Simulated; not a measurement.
# The cost of calculations on InGa7N8

The system is a crystal of composition InGa7N8. A relaxation of cell and atoms at the r²SCAN level (16 atoms, 4×4×4 k mesh) finished in 25 s, on 8 threads of an Intel Xeon 6975P-C (Granite Rapids).

Starting cell: 16 atoms, space group Cm, edges of 6.166, 6.166 and 6.467 Å, angles of 105.2°, 105.2° and 116.7°, 11.88 Å³ per atom. Relaxations of cell and atoms, run with an electronic-structure code. Settings: a 4×4×4 k mesh; no spin polarisation.

| Method | Basis | Relaxed volume (Å³/atom) | Gap (eV) | Wall time | Hardware |
| --- | --- | --- | --- | --- | --- |
| PBE | PAW (an earlier set), 420 eV | 12.26 | 1.29 | 21 s | 8 threads, Intel Xeon Platinum 8488C (Sapphire Rapids) |
| PBEsol | PAW (an earlier set), 420 eV | 11.85 | 1.44 | 21 s | 8 threads, Intel Xeon Platinum 8488C (Sapphire Rapids) |
| r²SCAN | PAW (an earlier set), 500 eV | 11.86 | 1.87 | 25 s | 8 threads, Intel Xeon 6975P-C (Granite Rapids) |

No ratio to PBE is drawn for r²SCAN, since the runs differ in hardware and settings.

The r²SCAN run was launched with `dft run input.yaml --threads 8 --pin off --max-ram 24576MiB --backend cpu --events-out ev --progress --plain --runs-dir out`.

Each time is the wall time of a single run on a shared host, where other jobs can slow it. The times of the program are those of a development build of December 2026. Gaps are read on the k mesh, which can miss the band edges. The results hold for the settings shown, and need not be converged.
